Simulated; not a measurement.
# MoSi127C128 at 2 levels of theory: results, times and hardware

The system is a supercell of composition MoSi127C128. A run at the HSE06 level (256 atoms, 1×1×1 shifted k mesh) finished in 4.9 min, on one NVIDIA GB300 GPU and 8 threads of an Arm Neoverse V2.

Cell: 256 atoms, edges of 12.312, 10.663 and 20.152 Å, angles of 90°, 10.33 Å³ per atom. Single point with forces, populations and analysis of states, run with an electronic-structure code. Settings: plane waves to 420 eV with PAW; a 1×1×1 shifted k mesh; no spin polarisation; symmetry off. HSE06 took 4.9 min on one NVIDIA GB300 GPU and 8 threads of an Arm Neoverse V2. Result: gap 1.35 eV, largest force 0.335 eV/Å.

Starting cell: 256 atoms, edges of 12.312, 10.663 and 20.152 Å, angles of 90°, 10.33 Å³ per atom. Its atoms' positions may differ from those above. Relaxation of the atoms, computed with an electronic-structure code. Further output: populations. Settings: plane waves to 420 eV with PAW; a 1×1×1 shifted k mesh; no spin polarisation; symmetry off. PBEsol took 29 s on one NVIDIA GB300 GPU and 8 threads of an Arm Neoverse V2. Result: no gap.

The HSE06 run was launched with `dft run in.yaml --threads 8 --pin off --max-ram 118750MiB --runs-dir r --events-out ev --progress --plain --backend cuda --devices 0,`.

Times are wall-clock times, each measured once on a host shared with other jobs, which makes it rough. Other jobs may have used the GPU too. The program was a development build of December 2026, and later builds may differ in speed. Gaps lie between the cell's highest filled and lowest empty level on the k mesh. The 1×1×1 mesh is coarse, and a denser one would cost more. Results belong to these settings; their convergence is not shown here.
